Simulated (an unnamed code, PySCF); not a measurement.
What PBE and CCSD(T) cost for AlSiH3F2

AlSiH3F2 has 7 atoms, and is taken here as neutral and with spin multiplicity 1. A run at the CCSD(T)/def2-TZVPP level (188 basis functions) needed 25 s in the unnamed code, on 4 threads of an Arm Neoverse V2. Every run below took under a minute.

Neighbour distances: Al–Si 2.43 Å, Al–F 1.64 Å, Si–H 1.49 Å. The geometry need not be a minimum. Single points, computed with the unnamed code. Each run used 4 threads of an Arm Neoverse V2.

Method     Basis                       Energy (hartree)  Correlation energy (hartree)  HOMO–LUMO gap (eV)  Wall time  Notes
BLYP-D4    def2-TZVPP (188 functions)  −733.66643        –                             –                   1.1 s
PBE-D4     def2-TZVPP (188 functions)  −733.19205        –                             –                   0.90 s
B97M-V     def2-TZVPP (188 functions)  −733.46488        –                             –                   4.3 s
r²SCAN-D4  def2-TZVPP (188 functions)  −733.53609        –                             –                   2.1 s
B3LYP-D4   def2-TZVPP (188 functions)  −733.72747        –                             –                   1.4 s
PBE0-D4    def2-TZVPP (188 functions)  −733.24363        –                             7.21                1.4 s
ωB97M-V    def2-TZVPP (188 functions)  −733.57844        –                             –                   4.5 s
B2PLYP     def2-TZVPP (188 functions)  −733.33216        –                             –                   2.4 s      12 frozen orbitals
MP2        def2-QZVPP (344 functions)  −732.53475        −0.76636                      –                   6.5 s      12 frozen orbitals
RPA@PBE    def2-TZVPP (188 functions)  −732.81700        −1.13203                      –                   2.2 s      12 frozen orbitals
CCSD(T)    def2-TZVPP (188 functions)  −732.49222        −0.75039                      –                   25 s       12 frozen orbitals

With matching settings and hardware, B2PLYP/def2-TZVPP took about 2.2 times as long as BLYP-D4/def2-TZVPP, RPA@PBE/def2-TZVPP about 2.1 times and CCSD(T)/def2-TZVPP about 24 times. No ratio to BLYP-D4/def2-TZVPP is drawn for MP2/def2-QZVPP, since the runs differ in settings.

Neighbour distances: Al–Si 2.43 Å, Al–F 1.64 Å, Si–H 1.49 Å. Single points, computed with PySCF 2.14.0. Settings: def2-SVP (79 functions). Each run used 1 thread of an Intel Xeon at 2.7 GHz.

Method   Energy (hartree)  Correlation energy (hartree)  HOMO–LUMO gap (eV)  Dipole (D)  Notes
HF       −731.29231        –                             12.91               1.71        also forces
PBE0     −732.79506        –                             7.36                1.64        also forces
CCSD(T)  −731.86587        −0.57355                      –                   –           12 frozen orbitals

The CCSD(T)/def2-TZVPP run was launched with:
    dft run in.yaml --threads 4 --pin off --events-out ev --progress --plain --max-ram 9574MiB

Times are wall-clock times, each measured once on a host shared with other jobs, which makes it rough. The unnamed code was a development build of December 2026, and later builds may differ in speed. Unless noted, its times include a search for a lower state from other starts. Results belong to these settings; their convergence is not shown here.
